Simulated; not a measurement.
# How long does r²SCAN take for LaCo2B2?

The system is a crystal of composition LaCo2B2. A relaxation of cell and atoms at the r²SCAN level (5 atoms, 8×8×8 k mesh) finished in 73 s, on 2 threads of an Arm Neoverse V2. Every run below took under ten minutes.

Starting cell: 5 atoms, space group I4/mmm, edges of 5.716 Å, angles of 143.1°, 143.1° and 53.2°, 13.39 Å³ per atom. Relaxations of cell and atoms, run with an electronic-structure code. Settings: no spin polarisation.
- PBE (plane waves to 420 eV with PAW; 16×16×16 mesh): 7.0 min on 1 thread of an Intel Xeon at 2.7 GHz; relaxed volume 13.29 Å³/atom, no gap
- r²SCAN (plane waves to 500 eV with PAW; 8×8×8 mesh): 73 s on 2 threads of an Arm Neoverse V2; relaxed volume 13.18 Å³/atom, no gap

No cost ratio is given, since the runs differ in hardware and settings.

The r²SCAN run was launched with `dft run input.yaml --threads 2 --pin off --max-ram 5120MiB --backend cpu --events-out ev --progress --plain --runs-dir out`.

Each time is the wall time of a single run on a host shared with other jobs, which makes it rough. The program was a development build of December 2026, and later builds may differ in speed. The results hold for the settings shown, and need not be converged.
